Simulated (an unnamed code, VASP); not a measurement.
# What r²SCAN cost for K2ZrS3

The system is a crystal of composition K2ZrS3. A relaxation of cell and atoms at the r²SCAN+rVV10 level (6 atoms, 6×6×4 k mesh) finished in 7.0 min in the unnamed code, on 2 threads of an AMD EPYC 7R13 (Zen 3).

Starting cell: 6 atoms, space group Cm, edges of 7.169, 7.169 and 7.496 Å, angles of 119.1°, 119.1° and 32.7°, 29.87 Å³ per atom. Relaxation of cell and atoms, computed with the unnamed code. Settings: plane waves to 500 eV with PAW; a 6×6×4 k mesh; no spin polarisation. r²SCAN+rVV10 took 7.0 min on 2 threads of an AMD EPYC 7R13 (Zen 3). Result: relaxed volume 29.13 Å³/atom, gap 2.62 eV.

The cell is the same as at the start above. Single point with forces, stress and fields on a grid, computed with VASP 6.6.1. Settings: plane waves to 500 eV with PAW (K_sv, S, Zr_sv); a 6×6×4 k mesh; no spin polarisation; PBEsol. Result: gap 2.26 eV, pressure 0.1 GPa, largest force 0.009 eV/Å.

The r²SCAN+rVV10 run was launched with `dft run input.yaml --threads 2 --pin off --max-ram 20275MiB --backend cpu --events-out ev --progress --plain --runs-dir out`.

Each time is the wall time of a single run on a host shared with other jobs, which makes it rough. The times of the unnamed code are those of a development build of December 2026. Gaps are read on the k mesh, which can miss the band edges. The results hold for the settings shown, and need not be converged.
